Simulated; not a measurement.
# What BHLYP and CAM-B3LYP cost for CH5AlGaNO

CH5AlGaNO has 10 atoms, and is taken here with a charge of −1 and with spin multiplicity 2. A run at the CAM-B3LYP-D4/ANO-RCC-VTZP level (237 basis functions) finished in 21 s, on 4 threads of an Arm Neoverse V2.

Neighbour distances include: Ga–N 1.81 Å, Ga–C 2.00 Å, Al–O 1.93 Å, Al–C 1.96 Å. Single points, computed with an electronic-structure code. Settings: unrestricted. Hardware for each run: 4 threads of an Arm Neoverse V2.

| Method | Basis | Energy (hartree) | Wall time |
| --- | --- | --- | --- |
| BHLYP-D3(BJ) | def2-mTZVP (135 functions) | −2338.29243 | 3.8 s |
| CAM-B3LYP-D4 | ANO-RCC-VTZP (237 functions) | −2358.10083 | 21 s |

No ratio is drawn from the two times, since the runs differ in settings.

The CAM-B3LYP-D4/ANO-RCC-VTZP run was launched with `dft run in.yaml --threads 4 --pin off --events-out ev --progress --plain --max-ram 10444MiB`.

Each time is the wall time of a single run on a host shared with other jobs, which makes it rough. The program was a development build of December 2026, and later builds may differ in speed. Unless noted, its times include a search for a lower state from other starts. Results belong to these settings; their convergence is not shown here.
